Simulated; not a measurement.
# What PBEsol and HSE06 cost for Zn32S32O

The system is a supercell of composition Zn32S32O with a charge of +1 per cell. A run at the HSE06 level (65 atoms, 1×1×1 shifted k mesh) needed 47 s, on one NVIDIA GB200 GPU and 8 threads of an Arm Neoverse V2.

Cell: 65 atoms, edges of 10.713 Å, angles of 90°, 18.91 Å³ per atom. Single point with forces, populations and analysis of states, run with an electronic-structure code. Settings: plane waves to 420 eV with PAW; a 1×1×1 shifted k mesh; spin-polarised; symmetry off. HSE06 took 47 s on one NVIDIA GB200 GPU and 8 threads of an Arm Neoverse V2. Result: gap 1.46 eV, largest force 0.172 eV/Å, net moment 3.00 μB.

Starting cell: 65 atoms, edges of 10.713 Å, angles of 90°, 18.91 Å³ per atom. Its atoms' positions may differ from those above. Relaxation of the atoms, computed with an electronic-structure code. Further output: populations. Settings: plane waves to 420 eV with PAW; a 1×1×1 shifted k mesh; spin-polarised; symmetry off. PBEsol took 5.5 s on one NVIDIA GB200 GPU and 8 threads of an Arm Neoverse V2. Result: gap 0.55 eV, net moment 3.00 μB.

The HSE06 run was launched with `dft run in.yaml --threads 8 --pin off --max-ram 118750MiB --runs-dir r --events-out ev --progress --plain --backend cuda --devices 0, --max-vram 170GiB`.

Times are wall-clock times, each measured once on a host shared with other jobs, which makes it rough. Other jobs may have used the GPU too. The program was a development build of December 2026, and later builds may differ in speed. With spin, its times can include a search for a lower state. Gaps lie between the cell's highest filled and lowest empty level on the k mesh. Results belong to these settings; their convergence is not shown here.
